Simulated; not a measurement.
# C4H4Cl2O: results and run times by method

C4H4Cl2O (SMILES CC(Cl)=C(Cl)C=O) has 11 atoms, and is taken here as neutral and with spin multiplicity 1. A run at the r²SCAN-D4/def2-SVP level (126 basis functions) took 2.5 s, on 2 threads of an Intel Xeon at 2.7 GHz. Every run below took under ten seconds.

Neighbour distances: C–Cl 1.72 to 1.73 Å, C–O 1.20 Å, C–C 1.35 to 1.48 Å, C–H 1.09 to 1.10 Å. Single points, run with an electronic-structure code. Hardware for each run: 2 threads of an Intel Xeon at 2.7 GHz.

| Method | Basis | Energy (hartree) | Wall time | Notes |
| --- | --- | --- | --- | --- |
| r²SCAN-D4 | def2-SVP (126 functions) | −1149.78297 | 2.5 s | no search from other starts |
| HF | STO-3G (47 functions) | −1134.88191 | 0.51 s |  |

No cost ratio is given, since the runs differ in settings.

The r²SCAN-D4/def2-SVP run was launched with `dft run input.yaml --threads 2 --pin off --max-ram 4350MiB --events-out events.jsonl --progress --plain --runs-dir runs`.

Each time is the wall time of a single run on a shared host, where other jobs can slow it. The times of the program are those of a development build of December 2026. Unless noted, its times include a search for a lower state from other starts. The results hold for the settings shown, and need not be converged.
